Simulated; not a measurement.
# What PBE and r²SCAN cost for LiBaSb

The system is a crystal of composition LiBaSb. A relaxation of cell and atoms at the r²SCAN level (6 atoms, 6×6×4 k mesh) needed 50 s, on 1 thread of an Arm Neoverse V2. Every run below took under a minute.

Starting cell: 6 atoms, space group P6_3/mmc, edges of 4.940, 4.940 and 9.180 Å, angles of 90°, 90° and 120°, 32.34 Å³ per atom. Relaxations of cell and atoms, computed with an electronic-structure code. Settings: a 6×6×4 k mesh; no spin polarisation.

| Method | Basis | Relaxed volume (Å³/atom) | Gap (eV) | Wall time | Hardware |
| --- | --- | --- | --- | --- | --- |
| PBE | PAW, 420 eV | 32.06 | 0.75 | 29 s | 1 thread, Arm Neoverse V1 |
| r²SCAN | PAW, 500 eV | 32.06 | 1.10 | 50 s | 1 thread, Arm Neoverse V2 |

No cost ratio is given, since the runs differ in hardware and settings.

The r²SCAN run was launched with `dft run input.yaml --threads 1 --pin off --max-ram 2560MiB --backend cpu --events-out ev --progress --plain --runs-dir out`.

Each time is the wall time of a single run on a host shared with other jobs, which makes it rough. The times of the program are those of a development build of December 2026. Gaps are read on the k mesh, which can miss the band edges. The results hold for the settings shown, and need not be converged.
